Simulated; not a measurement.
# N3H2Se: results and run times by method

N3H2Se (SMILES N#N.[H]N=[Se+][H]) has 6 atoms, and is taken here with a charge of +1 and with spin multiplicity 1. A run at the r²SCAN-D4/def2-SVP level (84 basis functions) finished in 1.1 s, on 2 threads of an Arm Neoverse V2. Every run below took under ten seconds.

Neighbour distances: N–Se 1.62 Å, N–N 1.09 Å, Se–H 1.48 Å, N–H 1.02 Å. No bond of normal length joins NH2Se and N2, which come within 2.41 Å. Single points, run with an electronic-structure code. Hardware for each run: 2 threads of an Arm Neoverse V2.

| Method | Basis | Energy (hartree) | Wall time | Notes |
| --- | --- | --- | --- | --- |
| r²SCAN-D4 | def2-SVP (84 functions) | −2566.11735 | 1.1 s | no search from other starts |
| HF | STO-3G (35 functions) | −2535.59017 | 0.14 s |  |

No cost ratio is given, since the runs differ in settings.

The r²SCAN-D4/def2-SVP run was launched with `dft run input.yaml --threads 2 --pin off --max-ram 4350MiB --events-out events.jsonl --progress --plain --runs-dir runs`.

Each time is the wall time of a single run on a shared host, where other jobs can slow it. The program was a development build of December 2026, and later builds may differ in speed. Unless noted, its times include a search for a lower state from other starts. Results belong to these settings; their convergence is not shown here.
